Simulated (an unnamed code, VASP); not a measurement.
SrPtSb: results and run times by method

The system is a crystal of composition SrPtSb. A run at the B3LYP level (3 atoms, 4×4×4 k mesh) needed 21 s in the unnamed code, on 4 threads of an Arm Neoverse V1.

Cell: 3 atoms, space group P-6m2, edges of 4.616, 4.616 and 4.424 Å, angles of 90°, 90° and 120°, 27.21 Å³ per atom. Single points with forces, stress and populations, run with the unnamed code. Settings: plane waves to 420 eV with PAW; a 4×4×4 k mesh; no spin polarisation. Hardware for each run: 4 threads of an Arm Neoverse V1.

Method  Gap (eV)  Pressure (GPa)  Wall time  Notes
PBE     none      −0.6            1.3 s      also fields on a grid
HF      none      3.3             34 s       also DOS
B3LYP   none      1.2             21 s       also DOS and fields on a grid
HSE06   none      −2.2            19 s       also DOS

At the same numerical settings on the same kind of machine, HSE06 took about 0.58 times as long as HF. A ratio under one can come from fewer iterations or a quieter host. No ratio to HF is drawn for B3LYP, since the runs differ in settings.

Starting cell: 3 atoms, space group P-6m2, edges of 4.507, 4.507 and 4.640 Å, angles of 90°, 90° and 120°, 27.21 Å³ per atom. Relaxations of cell and atoms, computed with VASP 6.6.1. Settings: no spin polarisation. Hardware for each run: 1 MPI rank on an AMD EPYC (Zen 5).

Method  Basis                        k mesh    Relaxed volume (Å³/atom)  Gap (eV)
PBEsol  PAW (Pt, Sb, Sr_sv), 500 eV  10×10×8   26.16                     none
r²SCAN  PAW (Pt, Sb, Sr_sv), 550 eV  12×12×10  26.99                     none

r²SCAN includes a first relaxation with PBE.

The B3LYP run was launched with:
    dft run input.yaml --threads 4 --pin off --max-ram 8192MiB --backend cpu --events-out ev --progress --plain --runs-dir out

Each time is the wall time of a single run on a shared host, where other jobs can slow it. The times of the unnamed code are those of a development build of December 2026. Results belong to these settings; their convergence is not shown here.
